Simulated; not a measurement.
# CH5BOSi at 11 levels of theory: results, times and hardware

CH5BOSi has 9 atoms, and is taken here as neutral and with spin multiplicity 1. A run at the CCSD(T)/def2-TZVPP level (205 basis functions) took 54 s, on 2 threads of an Arm Neoverse V2.

Neighbour distances include: B–Si 1.87 Å, C–O 1.33 Å, B–C 1.48 Å, Si–H 1.49 Å. Single points, computed with an electronic-structure code. Each one ran with 2 threads of an Arm Neoverse V2.

| Method | Basis | Energy (hartree) | Correlation energy (hartree) | HOMO–LUMO gap (eV) | Dipole (D) | Wall time | Notes |
| --- | --- | --- | --- | --- | --- | --- | --- |
| LDA | def2-TZVPP (205 functions) | −428.30579 | – | 2.20 | – | 1.2 s |  |
| revPBE-D4 | def2-TZVPP (205 functions) | −430.59160 | – | 2.23 | – | 2.0 s |  |
| B97M-V | def2-TZVPP (205 functions) | −430.58505 | – | 2.44 | – | 8.5 s |  |
| r²SCAN-D4 | def2-TZVPP (205 functions) | −430.56390 | – | 2.45 | 2.89 | 4.7 s | also forces |
| CAM-B3LYP-D4 | def2-TZVPP (205 functions) | −430.60662 | – | 5.78 | – | 2.8 s |  |
| HSE06-D4 | def2-TZVPP (205 functions) | −430.36888 | – | 3.00 | – | 2.6 s |  |
| PBE0-D4 | def2-TZVPP (205 functions) | −430.38307 | – | 3.74 | – | 2.4 s |  |
| B2PLYP | def2-TZVPP (205 functions) | −430.43232 | – | – | – | 4.9 s | 8 frozen orbitals |
| MP2 | def2-QZVPP (391 functions) | −429.92410 | −0.68000 | – | – | 18 s | 8 frozen orbitals |
| RPA@PBE | def2-TZVPP (205 functions) | −430.25373 | −1.07645 | – | – | 6.0 s | 8 frozen orbitals |
| CCSD(T) | def2-TZVPP (205 functions) | −429.92996 | −0.70132 | – | – | 54 s | 8 frozen orbitals |

On like hardware and at like settings, B2PLYP/def2-TZVPP took about 4.1 times as long as LDA/def2-TZVPP, RPA@PBE/def2-TZVPP about 5.0 times and CCSD(T)/def2-TZVPP about 45 times. No ratio to LDA/def2-TZVPP is drawn for r²SCAN-D4/def2-TZVPP or MP2/def2-QZVPP, since the runs differ in settings.

The CCSD(T)/def2-TZVPP run was launched with `dft run in.yaml --threads 2 --pin off --events-out ev --progress --plain --max-ram 4352MiB`.

Times are wall-clock times, each measured once on a shared host, where other jobs can slow it. The program was a development build of December 2026, and later builds may differ in speed. Unless noted, its times include a search for a lower state from other starts. The results hold for the settings shown, and need not be converged.
